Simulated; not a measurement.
# BH4SOF at 2 levels of theory: results, times and hardware

BH4SOF has 8 atoms, and is taken here as neutral and with spin multiplicity 1. A geometry optimisation at the PBE0-D4/def2-SVP level (80 basis functions) needed 36 s, on 1 thread of an Intel Xeon Platinum 8259CL (Cascade Lake).

Neighbour distances at the start include: B–S 1.86 Å, B–F 1.32 Å, S–H 1.35 Å, O–H 0.97 to 0.98 Å. No bond of normal length joins BH2SF and H2O, which come within 2.55 Å. Geometry optimisation, run with an electronic-structure code. Settings: def2-SVP (80 functions). PBE0-D4 took 36 s on 1 thread of an Intel Xeon Platinum 8259CL (Cascade Lake). Result: energy −599.97089 hartree, dipole 3.71 D.

Neighbour distances at the start include: B–S 1.87 Å, B–F 1.31 Å, S–H 1.34 Å, O–H 0.95 to 0.97 Å. No bond of normal length joins BH2SF and H2O, which come within 2.61 Å. Geometry optimisation, run with an electronic-structure code. Settings: def2-SVP (80 functions). HF took 5.8 s on 2 threads of an Arm Neoverse V2. Result: energy −598.64475 hartree, dipole 2.52 D.

The PBE0-D4 run was launched with `dft run input.yaml --threads 1 --pin off --max-ram 2048MiB --backend cpu --events-out ev --progress --plain --runs-dir out`.

Each time is the wall time of a single run on a host shared with other jobs, which makes it rough. The times of the program are those of a development build of December 2026. Unless noted, its times include a search for a lower state from other starts. The results hold for the settings shown, and need not be converged.
